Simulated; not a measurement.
# How long does CCSD(T) take for C2H5ClOSSi?

C2H5ClOSSi (SMILES C[Si](S)(Cl)C=O) has 11 atoms, and is taken here as neutral and with spin multiplicity 1. A run at the CCSD(T)/def2-TZVPP level (289 basis functions) needed 3.4 min, on 4 threads of an Intel Xeon Platinum 8259CL (Cascade Lake). Every run below took under five minutes.

Neighbour distances include: Si–Cl 2.05 Å, Si–S 2.13 Å, Si–C 1.85 to 1.92 Å, C–O 1.21 Å. Single points, computed with an electronic-structure code. Hardware for each run: 4 threads of an Intel Xeon Platinum 8259CL (Cascade Lake).

| Method | Basis | Energy (hartree) | Correlation energy (hartree) | HOMO–LUMO gap (eV) | Dipole (D) | Wall time | Notes |
| --- | --- | --- | --- | --- | --- | --- | --- |
| PBE-D4 | def2-TZVPP (289 functions) | −1301.83247 | – | 2.69 | 1.23 | 8.0 s | also forces |
| r²SCAN-D4 | def2-TZVPP (289 functions) | −1302.34970 | – | 3.13 | 1.26 | 6.0 s | also forces |
| PBE0-D4 | def2-TZVPP (289 functions) | −1301.93494 | – | 5.22 | – | 4.8 s |  |
| ωB97M-V | def2-TZVPP (289 functions) | −1302.39229 | – | 9.73 | 1.19 | 16 s | also forces |
| ωB97X-V | def2-TZVPP (289 functions) | −1302.29081 | – | 9.94 | – | 11 s |  |
| B2PLYP | def2-TZVPP (289 functions) | −1302.01553 | – | – | – | 8.5 s | 18 frozen orbitals |
| MP2 | def2-QZVPP (531 functions) | −1300.82354 | −1.12649 | – | – | 33 s | 18 frozen orbitals |
| CCSD(T) | def2-TZVPP (289 functions) | −1300.80427 | −1.14700 | – | – | 3.4 min | 18 frozen orbitals |

With matching settings and hardware, r²SCAN-D4/def2-TZVPP took about 0.75 times as long as PBE-D4/def2-TZVPP, and ωB97M-V/def2-TZVPP about 2.0 times. A ratio under one can come from fewer iterations or a quieter host. No ratio to PBE-D4/def2-TZVPP is drawn for the other higher levels, since the runs differ in settings.

The CCSD(T)/def2-TZVPP run was launched with `dft run in.yaml --threads 4 --pin off --events-out ev --progress --plain --max-ram 10444MiB`.

Times are wall-clock times, each measured once on a shared host, where other jobs can slow it. The times of the program are those of a development build of December 2026. Unless noted, its times include a search for a lower state from other starts. Results belong to these settings; their convergence is not shown here.
